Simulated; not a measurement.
# How long does r²SCAN take for Li5Tl2?

The system is a crystal of composition Li5Tl2. A relaxation of cell and atoms at the r²SCAN level (7 atoms, 9×9×9 k mesh) finished in 82 s, on 1 thread of an Intel Xeon Platinum 8488C (Sapphire Rapids). Every run below took under five minutes.

Starting cell: 7 atoms, space group R-3m, edges of 7.280 Å, angles of 37.6°, 18.37 Å³ per atom. Relaxations of cell and atoms, run with an electronic-structure code. Settings: no spin polarisation.

| Method | Basis | k mesh | Relaxed volume (Å³/atom) | Gap (eV) | Wall time | Hardware |
| --- | --- | --- | --- | --- | --- | --- |
| PBE-D3(BJ) | PAW, 420 eV | 12×12×12 | 17.30 | none | 3.7 min | 1 thread, Arm Neoverse V2 |
| r²SCAN | PAW, 500 eV | 9×9×9 | 18.52 | none | 82 s | 1 thread, Intel Xeon Platinum 8488C (Sapphire Rapids) |

No ratio is drawn from the two times, since the runs differ in hardware and settings.

The r²SCAN run was launched with `dft run input.yaml --threads 1 --pin off --max-ram 2560MiB --backend cpu --events-out ev --progress --plain --runs-dir out`.

Times are wall-clock times, each measured once on a shared host, where other jobs can slow it. The program was a development build of December 2026, and later builds may differ in speed. Results belong to these settings; their convergence is not shown here.
